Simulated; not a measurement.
What r²SCAN0 and revPBE0 cost for C2H2O3

C2H2O3 (SMILES O=C=C(O)O) has 7 atoms, and is taken here as neutral and with spin multiplicity 3, which need not be its ground state. A run at the revPBE0-D4/cc-pVTZ level (178 basis functions) took 6.5 s, on 2 threads of an Intel Xeon Platinum 8259CL (Cascade Lake). Every run below took under a minute.

Neighbour distances: C–O 1.16 to 1.36 Å, C–C 1.32 Å, O–H 0.97 Å. Single point with forces, computed with an electronic-structure code. Settings: def2-TZVP (167 functions); unrestricted. r²SCAN0 took 10 s on 2 threads of an Intel Xeon Platinum 8259CL (Cascade Lake). Result: energy −302.86554 hartree, dipole 3.37 D.

Another geometry was used too. Neighbour distances: C–O 1.07 to 1.26 Å, C–C 1.21 Å, O–H 0.89 Å. The geometry need not be a minimum. Single point, computed with an electronic-structure code. Settings: cc-pVTZ (178 functions); unrestricted. revPBE0-D4 took 6.5 s on 2 threads of an Intel Xeon Platinum 8259CL (Cascade Lake). Result: energy −302.80034 hartree.

The revPBE0-D4/cc-pVTZ run was launched with:
    dft run in.yaml --threads 2 --pin off --events-out ev --progress --plain --max-ram 4352MiB

Each time is the wall time of a single run on a host shared with other jobs, which makes it rough. The times of the program are those of a development build of December 2026. Unless noted, its times include a search for a lower state from other starts. The results hold for the settings shown, and need not be converged.
